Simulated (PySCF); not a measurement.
# Timings for C3H12FPSi3: ωB97X-D and PBE0

C3H12FPSi3 (SMILES F[SiH]([SiH2]P)C1C[SiH2]C1) has 20 atoms, and is taken here as neutral and with spin multiplicity 1. An NMR calculation at the PBE0/pcSseg-1 level (224 basis functions) finished in 48 s in PySCF, on 1 thread of an Arm Neoverse V2. Every run below took under five minutes.

Neighbour distances include: Si–P 2.24 Å, Si–Si 2.31 Å, Si–F 1.62 Å, Si–C 1.90 to 1.91 Å. NMR calculation with field gradients, computed with PySCF 2.14.0 (with in-house routines). Settings: pcSseg-1 (224 functions); density fitting. PBE0 took 48 s on 1 thread of an Arm Neoverse V2. Result: mean C shielding 169.2 ppm, mean H shielding 28.83 ppm, HOMO–LUMO gap 6.76 eV.

Another geometry was used too. Neighbour distances include: Si–P 2.25 Å, Si–Si 2.31 Å, Si–F 1.62 Å, Si–C 1.90 to 1.91 Å. NMR calculation, run with PySCF 2.14.0 (with in-house routines). Settings: pcSseg-1 (224 functions); density fitting; continuum solvent, acetonitrile. ωB97X-D took 2.0 min on 1 thread of an Intel Xeon Platinum 8488C (Sapphire Rapids). Result: mean C shielding 172.6 ppm, mean H shielding 28.92 ppm, HOMO–LUMO gap 10.38 eV.

Times are wall-clock times, each measured once on a host shared with other jobs, which makes it rough. The results hold for the settings shown, and need not be converged.
